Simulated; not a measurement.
# C2HFSe at 2 levels of theory: results, times and hardware

C2HFSe (SMILES FC#C[SeH]) has 5 atoms, and is taken here as neutral and with spin multiplicity 3, which need not be its ground state. A run at the B2GP-PLYP/6-31G* level (76 basis functions) took 4.7 s, on 2 threads of an Arm Neoverse V1. Every run below took under ten seconds.

Neighbour distances: C–Se 1.83 Å, C–F 1.27 Å, C–C 1.20 Å, Se–H 1.47 Å. Single point with forces, run with an electronic-structure code. Settings: 6-31G* (76 functions); unrestricted. B2GP-PLYP (12 frozen orbitals) took 4.7 s on 2 threads of an Arm Neoverse V1. Result: energy −2576.89785 hartree.

Another geometry was used too. Neighbour distances: C–Se 1.82 Å, C–F 1.29 Å, C–C 1.20 Å, Se–H 1.45 Å. Single point, run with an electronic-structure code. Settings: def2-SVP (79 functions); unrestricted; no search from other starts. r²SCAN-D4 took 1.9 s on 1 thread of an Intel Xeon 6975P-C (Granite Rapids). Result: energy −2577.41311 hartree.

The B2GP-PLYP/6-31G* run was launched with `dft run in.yaml --threads 2 --pin off --events-out ev --progress --plain --max-ram 4352MiB`.

Times are wall-clock times, each measured once on a host shared with other jobs, which makes it rough. The program was a development build of December 2026, and later builds may differ in speed. Unless noted, its times include a search for a lower state from other starts. The results hold for the settings shown, and need not be converged.
